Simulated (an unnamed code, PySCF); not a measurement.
# C4H12BN: results and run times by method

C4H12BN (SMILES CC1(C)C[BH2-][NH2+]1) has 18 atoms, and is taken here as neutral and with spin multiplicity 1.

Neighbour distances include: C–N 1.49 Å, C–C 1.52 to 1.53 Å, B–N 1.66 Å, B–C 1.64 Å. Single points, computed with the unnamed code. Hardware for each run: 4 threads of an Arm Neoverse V1.

| Method | Basis | Energy (hartree) | Wall time | Notes |
| --- | --- | --- | --- | --- |
| r²SCAN-D4 | def2-SVP (144 functions) | −238.92157 | 2.0 s | no search from other starts |
| HF | STO-3G (42 functions) | −234.75960 | 0.18 s |  |

No ratio is drawn from the two times, since the runs differ in settings.

Neighbour distances include: C–N 1.49 Å, C–C 1.52 to 1.53 Å, B–N 1.66 Å, B–C 1.64 Å. NMR calculation with field gradients and fields on a grid, run with PySCF 2.14.0 (with in-house routines). Settings: pcSseg-1 (162 functions); density fitting; PBE0. Result: mean C shielding 150.1 ppm, mean H shielding 29.98 ppm, HOMO–LUMO gap 7.85 eV.

The r²SCAN-D4/def2-SVP run was launched with `dft run input.yaml --threads 4 --pin off --max-ram 7830MiB --events-out events.jsonl --progress --plain --runs-dir runs`.

Times are wall-clock times, each measured once on a shared host, where other jobs can slow it. The unnamed code was a development build of December 2026, and later builds may differ in speed. Unless noted, its times include a search for a lower state from other starts. The results hold for the settings shown, and need not be converged.
